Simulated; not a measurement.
# The cost of calculations on ReS3

The system is a crystal of composition ReS3. A run at the r²SCAN level (4 atoms, 12×12×4 k mesh) needed 15 s, on 1 thread of an Intel Xeon Platinum 8488C (Sapphire Rapids).

Starting cell: 4 atoms, space group P-6m2, edges of 3.006, 3.006 and 8.820 Å, angles of 90°, 90° and 120°, 17.25 Å³ per atom. Relaxation of cell and atoms, run with an electronic-structure code. Settings: plane waves to 420 eV with PAW; a 12×12×4 k mesh; no spin polarisation. PBE took 43 s on 1 thread of an Intel Xeon Platinum 8488C (Sapphire Rapids). Result: relaxed volume 17.66 Å³/atom, no gap.

Another cell: 4 atoms, space group P-6m2, edges of 3.007, 3.007 and 9.018 Å, angles of 90°, 90° and 120°, 17.66 Å³ per atom. Single point with forces and stress, computed with an electronic-structure code. Settings: plane waves to 500 eV with PAW; a 12×12×4 k mesh; no spin polarisation. r²SCAN took 15 s on 1 thread of an Intel Xeon Platinum 8488C (Sapphire Rapids). Result: no gap, pressure −1.6 GPa, largest force 0.406 eV/Å.

The r²SCAN run was launched with `dft run input.yaml --threads 1 --pin off --max-ram 2560MiB --backend cpu --events-out ev --progress --plain --runs-dir out`.

Each time is the wall time of a single run on a shared host, where other jobs can slow it. The program was a development build of December 2026, and later builds may differ in speed. The results hold for the settings shown, and need not be converged.
